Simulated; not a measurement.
The cost of calculations on TaB31P32

The system is a supercell of composition TaB31P32 with a charge of +1 per cell. A run at the HSE06 level (64 atoms, 1×1×1 shifted k mesh) needed 3.4 min, on 7 threads of an Arm Neoverse V2.

Cell: 64 atoms, edges of 9.040 Å, angles of 90°, 11.54 Å³ per atom. Single point with forces, populations and analysis of states, run with an electronic-structure code. Settings: plane waves to 420 eV with PAW; a 1×1×1 shifted k mesh; spin-polarised; symmetry off. HSE06 took 3.4 min on 7 threads of an Arm Neoverse V2. Result: largest force 0.227 eV/Å.

At one k point in this cell, the results of HSE06 may be off.

Starting cell: 64 atoms, edges of 9.040 Å, angles of 90°, 11.54 Å³ per atom. Its atoms' positions may differ from those above. Relaxation of the atoms, computed with an electronic-structure code. Further output: populations. Settings: plane waves to 420 eV with PAW; a 1×1×1 shifted k mesh; spin-polarised; symmetry off. PBEsol took 2.3 min on 7 threads of an Arm Neoverse V2. Result: gap 0.20 eV, net moment 1.00 μB.

The HSE06 run was launched with:
    dft run in.yaml --threads 7 --pin off --max-ram 13300MiB --runs-dir r --events-out ev --progress --plain

Times are wall-clock times, each measured once on a host shared with other jobs, which makes it rough. The times of the program are those of a development build of December 2026. With spin, its times can include a search for a lower state. Gaps lie between the cell's highest filled and lowest empty level on the k mesh. Results belong to these settings; their convergence is not shown here.
